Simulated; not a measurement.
# What PBE and CCSD(T) cost for CH3GeO

CH3GeO has 6 atoms, and is taken here as neutral and with spin multiplicity 2. A run at the CCSD(T)/def2-SVP level (75 basis functions) finished in 15 s, on 1 thread of an Arm Neoverse V1.

Neighbour distances: Ge–O 1.78 Å, C–O 1.41 Å, C–H 1.10 to 1.11 Å. Single points, computed with an electronic-structure code. Settings: def2-SVP (75 functions); unrestricted. Hardware for each run: 1 thread of an Arm Neoverse V1.

| Method | Energy (hartree) | Correlation energy (hartree) | Wall time | Notes |
| --- | --- | --- | --- | --- |
| PBE | −2191.30801 | – | 4.5 s |  |
| SVWN5 | −2187.69397 | – | 2.1 s |  |
| r²SCAN | −2191.68355 | – | 9.3 s |  |
| HF | −2189.46908 | – | 3.6 s |  |
| B3LYP | −2191.80408 | – | 4.8 s |  |
| PBE0-D4 | −2191.36571 | – | 5.1 s |  |
| ωB97M-V | −2191.59376 | – | 23 s |  |
| MP2 | −2189.98943 | −0.52035 | 3.3 s | 11 frozen orbitals |
| CCSD(T) | −2190.02570 | −0.55662 | 15 s | 11 frozen orbitals |

No ratio to PBE is drawn for the higher levels, because of different settings or searches for a lower state. MP2 gives 93 % of the correlation energy of CCSD(T).

The CCSD(T) run was launched with `dft run input.yaml --threads 1 --pin off --max-ram 3480MiB --events-out events.jsonl --progress --plain --runs-dir runs`.

Each time is the wall time of a single run on a host shared with other jobs, which makes it rough. The times of the program are those of a development build of December 2026. Unless noted, its times include a search for a lower state from other starts. Results belong to these settings; their convergence is not shown here.
